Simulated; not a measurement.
# How long does r²SCAN take for C5H5ClO2?

C5H5ClO2 (SMILES CC1=COC(Cl)=CO1) has 13 atoms, and is taken here as neutral and with spin multiplicity 1. A run at the r²SCAN-D4/def2-SVP level (141 basis functions) needed 0.76 s, on 4 threads of an AMD EPYC 9R45 (Zen 5).

Neighbour distances: C–Cl 1.71 Å, C–O 1.37 to 1.40 Å, C–C 1.32 to 1.49 Å, C–H 1.07 to 1.09 Å. Single points, computed with an electronic-structure code. Each one ran with 4 threads of an AMD EPYC 9R45 (Zen 5).

| Method | Basis | Energy (hartree) | Wall time | Notes |
| --- | --- | --- | --- | --- |
| r²SCAN-D4 | def2-SVP (141 functions) | −803.50232 | 0.76 s | no search from other starts |
| HF | STO-3G (49 functions) | −792.14449 | 0.14 s |  |

No cost ratio is given, since the runs differ in settings.

The r²SCAN-D4/def2-SVP run was launched with `dft run input.yaml --threads 4 --pin off --max-ram 7830MiB --events-out events.jsonl --progress --plain --runs-dir runs`.

Each time is the wall time of a single run on a shared host, where other jobs can slow it. The times of the program are those of a development build of December 2026. Unless noted, its times include a search for a lower state from other starts. Results belong to these settings; their convergence is not shown here.
